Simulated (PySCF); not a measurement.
# What HCTH407 and PBE0 cost for C4H8F2O

C4H8F2O (SMILES COC(C)(F)CF) has 15 atoms, and is taken here as neutral and with spin multiplicity 1. An NMR calculation at the PBE0/pcSseg-1 level (159 basis functions) needed 28 s in PySCF, on 1 thread of an Arm Neoverse N1.

Neighbour distances: C–F 1.37 to 1.40 Å, C–O 1.38 to 1.42 Å, C–C 1.52 to 1.54 Å, C–H 1.09 Å. NMR calculations, computed with PySCF 2.14.0 (with in-house routines). Settings: density fitting. Hardware for each run: 1 thread of an Arm Neoverse N1.

| Method | Basis | Mean C shielding (ppm) | Mean H shielding (ppm) | HOMO–LUMO gap (eV) | Wall time | Notes |
| --- | --- | --- | --- | --- | --- | --- |
| HCTH407 | pcSseg-1 (159 functions) | 111.3 | 28.29 | 7.38 | 24 s | continuum solvent, water |
| BHandHLYP | def2-SVPD (213 functions) | 128.8 | 28.94 | 11.00 | 43 s | also field gradients |
| PBE0 | pcSseg-1 (159 functions) | 115.3 | 28.52 | 9.68 | 28 s | also field gradients |

No ratio to HCTH407/pcSseg-1 is drawn for BHandHLYP/def2-SVPD or PBE0/pcSseg-1, since the runs differ in settings.

Times are wall-clock times, each measured once on a shared host, where other jobs can slow it. The results hold for the settings shown, and need not be converged.
